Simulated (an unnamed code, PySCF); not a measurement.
What PBE and CCSD(T) cost for C2H2F

C2H2F has 5 atoms, and is taken here as neutral and with spin multiplicity 2. A run at the CCSD(T)/def2-SVP level (52 basis functions) needed 2.7 s in the unnamed code, on 1 thread of an Arm Neoverse V1.

Neighbour distances: C–F 1.34 Å, C–C 1.31 Å, C–H 1.09 to 1.10 Å. Single points, computed with the unnamed code. Settings: def2-SVP (52 functions); unrestricted. Each run used 1 thread of an Arm Neoverse V1.

Method   Energy (hartree)  Correlation energy (hartree)  Wall time  Notes
PBE      −176.80048        –                             1.1 s
SVWN5    −175.63471        –                             0.60 s
r²SCAN   −176.90750        –                             2.7 s
HF       −176.09752        –                             0.28 s
B3LYP    −176.99799        –                             1.5 s
PBE0-D4  −176.80831        –                             1.6 s
ωB97M-V  −176.92955        –                             6.3 s
B2PLYP   −176.83351        –                             1.8 s      3 frozen orbitals
MP2      −176.50142        −0.40390                      0.34 s     3 frozen orbitals
CCSD(T)  −176.54858        −0.45106                      2.7 s      3 frozen orbitals

No ratio to PBE is drawn for the higher levels, because of different settings or searches for a lower state. ⟨S²⟩ of the unrestricted determinant reaches 0.96, against 0.75 for a pure spin state. MP2 gives 90 % of the correlation energy of CCSD(T).

Another geometry was used too. Neighbour distances: C–F 1.33 Å, C–C 1.31 Å, C–H 1.09 to 1.10 Å. Single points, computed with PySCF 2.14.0 (with in-house routines). Settings: def2-TZVP (105 functions); unrestricted; density fitting. Each run used 1 thread of an Arm Neoverse V1.

Method         Energy (hartree)  Dipole (D)
PBE-D3(BJ)     −177.01339        1.70
r²SCAN-D3(BJ)  −177.12217        1.74
HF             −176.31144        2.04
B3LYP-D3(BJ)   −177.21527        1.84

No ratio to PBE-D3(BJ) is drawn for r²SCAN-D3(BJ) or B3LYP-D3(BJ), because of different settings or a very short run. ⟨S²⟩ of the unrestricted determinant reaches 0.95, against 0.75 for a pure spin state.

The CCSD(T)/def2-SVP run was launched with:
    dft run job.yaml --threads 1 --pin off --max-ram 3480MiB --events-out events.jsonl --progress --plain --runs-dir runs

Each time is the wall time of a single run on a shared host, where other jobs can slow it. The unnamed code was a development build of December 2026, and later builds may differ in speed. Unless noted, its times include a search for a lower state from other starts. Results belong to these settings; their convergence is not shown here.
